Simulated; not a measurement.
# Timings for C5H5BrF2: HF and r²SCAN

C5H5BrF2 (SMILES C=C1CC1(Br)C(F)F) has 13 atoms, and is taken here as neutral and with spin multiplicity 1. A run at the r²SCAN-D4/def2-SVP level (155 basis functions) finished in 1.9 s, on 4 threads of an Arm Neoverse V2. Every run below took under ten seconds.

Neighbour distances: C–Br 1.95 Å, C–F 1.35 Å, C–C 1.31 to 1.52 Å, C–H 1.08 to 1.10 Å. Single points, run with an electronic-structure code. Each run used 4 threads of an Arm Neoverse V2.

| Method | Basis | Energy (hartree) | Wall time | Notes |
| --- | --- | --- | --- | --- |
| r²SCAN-D4 | def2-SVP (155 functions) | −2966.49934 | 1.9 s | no search from other starts |
| HF | STO-3G (58 functions) | −2930.58681 | 0.22 s |  |

No ratio is drawn from the two times, since the runs differ in settings.

The r²SCAN-D4/def2-SVP run was launched with `dft run input.yaml --threads 4 --pin off --max-ram 7830MiB --events-out events.jsonl --progress --plain --runs-dir runs`.

Times are wall-clock times, each measured once on a host shared with other jobs, which makes it rough. The program was a development build of December 2026, and later builds may differ in speed. Unless noted, its times include a search for a lower state from other starts. The results hold for the settings shown, and need not be converged.
